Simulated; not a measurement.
# Ge5: results and run times by method

Ge5 has 5 atoms, and is taken here as neutral and with spin multiplicity 1. A run at the CCSD(T)/def2-SVP level (160 basis functions) took 30 s, on 4 threads of an Intel Xeon Platinum 8488C (Sapphire Rapids), building on an earlier run. Every run below took under a minute.

Neighbour distances: Ge–Ge 2.45 to 2.70 Å. Single points, computed with an electronic-structure code. Settings: no search from other starts; started from an earlier run. Hardware for each run: 4 threads of an Intel Xeon Platinum 8488C (Sapphire Rapids).

| Method | Basis | Energy (hartree) | Correlation energy (hartree) | HOMO–LUMO gap (eV) | Wall time | Notes |
| --- | --- | --- | --- | --- | --- | --- |
| PBE-D4 | def2-TZVP (240 functions) | −10383.55174 | – | 1.37 | 2.5 s | also forces |
| B97M-V | def2-TZVP (240 functions) | −10383.11113 | – | 1.62 | 8.0 s |  |
| r²SCAN-D4 | def2-TZVP (240 functions) | −10385.03844 | – | 1.56 | 4.5 s |  |
| CAM-B3LYP-D4 | def2-TZVP (240 functions) | −10385.65429 | – | 4.62 | 8.5 s |  |
| PBE0-D4 | def2-TZVP (240 functions) | −10383.78619 | – | 2.73 | 9.0 s |  |
| CCSD(T) | def2-SVP (160 functions) | −10376.63422 | −1.11824 | – | 30 s | 45 frozen orbitals |

No ratio to PBE-D4/def2-TZVP is drawn for the higher levels, since the runs differ in settings.

The CCSD(T)/def2-SVP run was launched with `dft run in.yaml --threads 4 --pin off --events-out ev --progress --plain --max-ram 4787MiB`.

Each time is the wall time of a single run on a host shared with other jobs, which makes it rough. The program was a development build of December 2026, and later builds may differ in speed. Results belong to these settings; their convergence is not shown here.
